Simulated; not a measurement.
# Timings for CHF2LiO2: HF and r²SCAN

CHF2LiO2 has 7 atoms, and is taken here as neutral and with spin multiplicity 1. A run at the r²SCAN-D4/def2-SVP level (84 basis functions) needed 4.8 s, on 1 thread of an AMD EPYC (Zen 3). Every run below took under ten seconds.

Neighbour distances include: C–O 1.14 to 1.16 Å, Li–F 1.57 to 1.84 Å, Li–O 2.07 Å, Li–C 2.53 Å. Single points, computed with an electronic-structure code. Each run used 1 thread of an AMD EPYC (Zen 3).
- r²SCAN-D4 (def2-SVP, 84 functions; no search from other starts): 4.8 s; energy −395.98946 hartree
- HF (STO-3G, 31 functions): 1.1 s; energy −389.09393 hartree

No ratio is drawn from the two times, since the runs differ in settings.

The r²SCAN-D4/def2-SVP run was launched with `dft run input.yaml --threads 1 --pin off --max-ram 2610MiB --events-out events.jsonl --progress --plain --runs-dir runs`.

Each time is the wall time of a single run on a shared host, where other jobs can slow it. The program was a development build of December 2026, and later builds may differ in speed. Unless noted, its times include a search for a lower state from other starts. The results hold for the settings shown, and need not be converged.
